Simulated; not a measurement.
NH3F: results and run times by method

NH3F (SMILES N.[F-]) has 5 atoms, and is taken here with a charge of −1 and with spin multiplicity 1. A run at the CCSD(T)/def2-TZVPPD level (128 basis functions) took 3.2 s, on 2 threads of an Arm Neoverse V1.

Neighbour distances: N–H 1.02 to 1.07 Å. No bond of normal length joins F and NH3, which come within 1.56 Å. Single points, run with an electronic-structure code. Each one ran with 2 threads of an Arm Neoverse V1.

Method     Basis                        Energy (hartree)  Correlation energy (hartree)  HOMO–LUMO gap (eV)  Wall time  Notes
BLYP-D4    def2-TZVPPD (128 functions)  −156.48762        –                             –                   0.75 s
PBE-D4     def2-TZVPPD (128 functions)  −156.34611        –                             –                   1.2 s
B97M-V     def2-TZVPPD (128 functions)  −156.45226        –                             –                   2.2 s
r²SCAN-D4  def2-TZVPPD (128 functions)  −156.42820        –                             –                   1.8 s
HF         STO-3G (13 functions)        −153.17202        –                             –                   0.05 s
HSE06-D4   def2-TZVPPD (128 functions)  −156.33363        –                             –                   0.85 s
PBE0-D4    def2-TZVPPD (128 functions)  −156.34116        –                             5.85                0.80 s
ωB97M-V    def2-TZVPPD (128 functions)  −156.44853        –                             –                   2.5 s
B2PLYP     def2-TZVPPD (128 functions)  −156.40940        –                             –                   1.4 s      2 frozen orbitals
MP2        def2-QZVPPD (228 functions)  −156.27281        −0.56945                      –                   2.9 s      2 frozen orbitals
CCSD(T)    def2-TZVPPD (128 functions)  −156.25114        −0.55384                      –                   3.2 s      2 frozen orbitals

On like hardware and at like settings, ωB97M-V/def2-TZVPPD took about 2.1 times as long as PBE-D4/def2-TZVPPD, B2PLYP/def2-TZVPPD about 1.1 times and CCSD(T)/def2-TZVPPD about 2.7 times. No ratio to PBE-D4/def2-TZVPPD is drawn for HSE06-D4/def2-TZVPPD, PBE0-D4/def2-TZVPPD or MP2/def2-QZVPPD, because of different settings or a very short run.

The CCSD(T)/def2-TZVPPD run was launched with:
    dft run in.yaml --threads 2 --pin off --events-out ev --progress --plain --max-ram 5222MiB

Each time is the wall time of a single run on a host shared with other jobs, which makes it rough. The program was a development build of December 2026, and later builds may differ in speed. Unless noted, its times include a search for a lower state from other starts. The results hold for the settings shown, and need not be converged.
